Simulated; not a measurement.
MgAlBH3OF: results and run times by method

MgAlBH3OF has 8 atoms, and is taken here as neutral and with spin multiplicity 1. A run at the r²SCAN-D4/def2-SVP level (93 basis functions) needed 2.9 s, on 1 thread of an Arm Neoverse V2. Every run below took under ten seconds.

Neighbour distances include: Mg–Al 2.51 Å, Al–F 1.68 Å, Al–O 1.79 Å, Mg–O 2.08 Å. Single points, run with an electronic-structure code. Each one ran with 1 thread of an Arm Neoverse V2.

Method     Basis                    Energy (hartree)  Wall time  Notes
r²SCAN-D4  def2-SVP (93 functions)  −643.89950        2.9 s      no search from other starts
HF         STO-3G (36 functions)    −634.19541        0.20 s

No cost ratio is given, since the runs differ in settings.

The r²SCAN-D4/def2-SVP run was launched with:
    dft run input.yaml --threads 1 --pin off --max-ram 2610MiB --events-out events.jsonl --progress --plain --runs-dir runs

Each time is the wall time of a single run on a host shared with other jobs, which makes it rough. The times of the program are those of a development build of December 2026. Unless noted, its times include a search for a lower state from other starts. The results hold for the settings shown, and need not be converged.
